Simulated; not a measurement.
# Timings for C2H8GaSi: HF and r²SCAN

C2H8GaSi has 12 atoms, and is taken here as neutral and with spin multiplicity 2. A run at the r²SCAN-D4/def2-SVP level (118 basis functions) finished in 4.5 s, on 2 threads of an Intel Xeon Platinum 8488C (Sapphire Rapids). Every run below took under ten seconds.

Neighbour distances: Ga–C 2.21 Å, Si–C 1.89 to 1.90 Å, Si–H 1.47 to 1.48 Å, C–H 1.09 Å. No bond of normal length joins C2H7GaSi and H, which come within 1.92 Å. Single points, computed with an electronic-structure code. Settings: unrestricted. Each run used 2 threads of an Intel Xeon Platinum 8488C (Sapphire Rapids).
- r²SCAN-D4 (def2-SVP, 118 functions; no search from other starts): 4.5 s; energy −2294.83119 hartree
- HF (STO-3G, 45 functions): 8.4 s; energy −2266.00732 hartree

No cost ratio is given, since the runs differ in settings. ⟨S²⟩ of the unrestricted determinant reaches 1.29, against 0.75 for a pure spin state.

The r²SCAN-D4/def2-SVP run was launched with `dft run input.yaml --threads 2 --pin off --max-ram 4350MiB --events-out events.jsonl --progress --plain --runs-dir runs`.

Each time is the wall time of a single run on a shared host, where other jobs can slow it. The times of the program are those of a development build of December 2026. Unless noted, its times include a search for a lower state from other starts. The results hold for the settings shown, and need not be converged.
